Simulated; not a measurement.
# The cost of calculations on GaSiH3BrF

GaSiH3BrF (SMILES F[SiH]([GaH2])Br) has 7 atoms, and is taken here as neutral and with spin multiplicity 1. A run at the CCSD(T)/def2-SVP level (111 basis functions) finished in 13 s, on 2 threads of an AMD EPYC 7R43 (Zen 3). Every run below took under a minute.

Neighbour distances include: Si–Br 2.25 Å, Ga–Si 2.40 Å, Si–F 1.63 Å, Ga–H 1.57 Å. Single points, run with an electronic-structure code. Each one ran with 2 threads of an AMD EPYC 7R43 (Zen 3).
- MP2 (def2-TZVPP, 211 functions; 24 frozen orbitals): 6.6 s; energy −4886.81027 hartree, correlation energy −0.87093 hartree
- CCSD(T) (def2-SVP, 111 functions; 24 frozen orbitals): 13 s; energy −4885.89241 hartree, correlation energy −0.75610 hartree

No ratio is drawn from the two times, since the runs differ in settings.

The CCSD(T)/def2-SVP run was launched with `dft run input.yaml --threads 2 --pin off --max-ram 4350MiB --events-out events.jsonl --progress --plain --runs-dir runs`.

Times are wall-clock times, each measured once on a host shared with other jobs, which makes it rough. The times of the program are those of a development build of December 2026. Unless noted, its times include a search for a lower state from other starts. The results hold for the settings shown, and need not be converged.
